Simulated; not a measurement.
# Timings for CoF3: PBE, RPA@PBE and more

CoF3 has 4 atoms, and is taken here as neutral and with spin multiplicity 1. A run at the RPA@PBE/def2-TZVP level (138 basis functions) took 7.5 s, on 2 threads of an Intel Xeon 6975P-C (Granite Rapids), building on an earlier run.

Neighbour distances: Co–F 1.67 Å. Single points, computed with an electronic-structure code. Settings: def2-TZVP (138 functions); no search from other starts; started from an earlier run. Each one ran with 2 threads of an Intel Xeon 6975P-C (Granite Rapids).

| Method | Energy (hartree) | Correlation energy (hartree) | HOMO–LUMO gap (eV) | Wall time | Notes |
| --- | --- | --- | --- | --- | --- |
| PBE-D4 | −1681.94558 | – | 0.80 | 0.80 s |  |
| revPBE-D4 | −1682.26061 | – | 0.85 | 0.80 s |  |
| B97M-V | −1682.03778 | – | 2.20 | 2.4 s |  |
| r²SCAN-D4 | −1682.31235 | – | 1.58 | 1.5 s |  |
| HF | −1679.74336 | – | 17.31 | 1.9 s |  |
| B3LYP-D4 | −1682.47371 | – | 4.26 | 1.1 s |  |
| HSE06-D4 | −1681.88402 | – | 4.19 | 1.2 s |  |
| PBE0-D4 | −1681.90104 | – | 5.00 | 1.2 s |  |
| PBE-QIDH | −1681.66436 | – | – | 2.6 s | 8 frozen orbitals |
| RPA@PBE | −1681.58342 | −2.03184 | – | 7.5 s | 8 frozen orbitals |

No ratio to PBE-D4 is drawn for the higher levels, because of a start from an earlier run.

Neighbour distances at the start: Co–F 1.69 Å. Geometry optimisations, run with an electronic-structure code.

| Method | Basis | Energy (hartree) | Dipole (D) | Wall time | Hardware |
| --- | --- | --- | --- | --- | --- |
| PBE-D4 | def2-SVP (73 functions) | −1681.36831 | 2.04 | 35 s | 2 threads, Intel Xeon at 2.5 GHz (Skylake/Cascade Lake) |
| r²SCAN-D4 | def2-TZVPP (157 functions) | −1682.31873 | 2.41 | 5.1 s | 4 threads, Intel Xeon 6975P-C (Granite Rapids) |
| B3LYP-D4 | def2-TZVPP (157 functions) | −1682.48077 | 2.59 | 6.4 s | 4 threads, Intel Xeon 6975P-C (Granite Rapids) |

No ratio to PBE-D4/def2-SVP is drawn for r²SCAN-D4/def2-TZVPP or B3LYP-D4/def2-TZVPP, since the runs differ in hardware and settings.

The RPA@PBE/def2-TZVP run was launched with `dft run in.yaml --threads 2 --pin off --events-out ev --progress --plain --max-ram 4352MiB`.

Times are wall-clock times, each measured once on a host shared with other jobs, which makes it rough. The program was a development build of December 2026, and later builds may differ in speed. Unless noted, its times include a search for a lower state from other starts. Results belong to these settings; their convergence is not shown here.
